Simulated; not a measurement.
# C6H9Ga: results and run times by method

C6H9Ga has 16 atoms, and is taken here as neutral and with spin multiplicity 1. A run at the r²SCAN-D4/def2-SVP level (161 basis functions) needed 2.6 s, on 4 threads of an Arm Neoverse V1.

Neighbour distances: Ga–C 2.14 Å, C–C 1.33 to 1.54 Å, C–H 1.08 to 1.10 Å. No bond of normal length joins C6H7Ga, H and H, which come within 0.80 Å. Single points, computed with an electronic-structure code. Hardware for each run: 4 threads of an Arm Neoverse V1.

| Method | Basis | Energy (hartree) | Wall time | Notes |
| --- | --- | --- | --- | --- |
| r²SCAN-D4 | def2-SVP (161 functions) | −2158.24819 | 2.6 s | no search from other starts |
| HF | STO-3G (57 functions) | −2130.37641 | 1.1 s |  |

No ratio is drawn from the two times, since the runs differ in settings.

The r²SCAN-D4/def2-SVP run was launched with `dft run input.yaml --threads 4 --pin off --max-ram 7830MiB --events-out events.jsonl --progress --plain --runs-dir runs`.

Times are wall-clock times, each measured once on a shared host, where other jobs can slow it. The program was a development build of December 2026, and later builds may differ in speed. Unless noted, its times include a search for a lower state from other starts. Results belong to these settings; their convergence is not shown here.
